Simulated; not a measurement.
# The cost of calculations on Sc2B2

Sc2B2 has 4 atoms, and is taken here with a charge of +1 and with spin multiplicity 2. A run at the PBE0-D4/def2-TZVP level (152 basis functions) finished in 19 s, on 2 threads of an Arm Neoverse V2, building on an earlier run. Every run below took under a minute.

Neighbour distances: Sc–Sc 2.74 Å, Sc–B 2.23 Å, B–B 1.55 Å. Single points, run with an electronic-structure code. Settings: def2-TZVP (152 functions); unrestricted; no search from other starts; started from an earlier run. Each run used 2 threads of an Arm Neoverse V2.
- PBE-D4: 6.0 s; energy −1570.23179 hartree
- r²SCAN-D4: 33 s; energy −1570.63265 hartree
- PBE0-D4: 19 s; energy −1570.27354 hartree

No ratio to PBE-D4 is drawn for r²SCAN-D4 or PBE0-D4, because of a start from an earlier run.

The PBE0-D4 run was launched with `dft run in.yaml --threads 2 --pin off --events-out ev --progress --plain --max-ram 4352MiB`.

Each time is the wall time of a single run on a host shared with other jobs, which makes it rough. The program was a development build of December 2026, and later builds may differ in speed. Results belong to these settings; their convergence is not shown here.
